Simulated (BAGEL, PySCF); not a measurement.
# The cost of calculations on C3H3F2

C3H3F2 (SMILES C=C[C](F)F) has 8 atoms, and is taken here as neutral and with spin multiplicity 2. A run at the M06-2X/def2-TZVP level (173 basis functions) needed 19 s in PySCF, on 1 thread of an Arm Neoverse V1.

Neighbour distances: C–F 1.31 Å, C–C 1.37 to 1.39 Å, C–H 1.09 Å. Single point, run with PySCF 2.14.0 (with in-house routines). Settings: def2-TZVP (173 functions); unrestricted; density fitting. M06-2X took 19 s on 1 thread of an Arm Neoverse V1. Result: energy −315.74529 hartree, dipole 1.13 D.

Another geometry was used too. Neighbour distances: C–F 1.33 Å, C–C 1.37 Å, C–H 1.07 to 1.08 Å. Single point, run with BAGEL 1.2.2. Settings: def2-SVP (85 functions); unrestricted; density fitting with qzvpp-jkfit. HF took 2.3 s on 1 thread of an Arm Neoverse V1. Result: energy −313.92419 hartree, dipole 1.94 D.

⟨S²⟩ of the unrestricted determinant reaches 0.94, against 0.75 for a pure spin state.

Times are wall-clock times, each measured once on a host shared with other jobs, which makes it rough. Results belong to these settings; their convergence is not shown here.
